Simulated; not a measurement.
# CH3AlGa: results and run times by method

CH3AlGa (SMILES [C]1[AlH][GaH2-]1) has 6 atoms, and is taken here with a charge of −1 and with spin multiplicity 1. A run at the r²SCAN-D4/def2-SVPD level (106 basis functions) needed 4.8 s, on 2 threads of an AMD EPYC (Zen 3). Every run below took under ten seconds.

Neighbour distances include: Ga–Al 2.65 Å, Ga–C 1.97 Å, Al–C 1.86 Å, Ga–H 1.66 Å. Single points, computed with an electronic-structure code. Each one ran with 2 threads of an AMD EPYC (Zen 3).

| Method | Basis | Energy (hartree) | Wall time | Notes |
| --- | --- | --- | --- | --- |
| r²SCAN-D4 | def2-SVPD (106 functions) | −2206.67927 | 4.8 s | no search from other starts |
| HF | STO-3G (35 functions) | −2178.62220 | 2.5 s |  |

No cost ratio is given, since the runs differ in settings. A busy host probably lengthened the run of HF/STO-3G.

The r²SCAN-D4/def2-SVPD run was launched with `dft run input.yaml --threads 2 --pin off --max-ram 4350MiB --events-out events.jsonl --progress --plain --runs-dir runs`.

Times are wall-clock times, each measured once on a host shared with other jobs, which makes it rough. The times of the program are those of a development build of December 2026. Unless noted, its times include a search for a lower state from other starts. The results hold for the settings shown, and need not be converged.
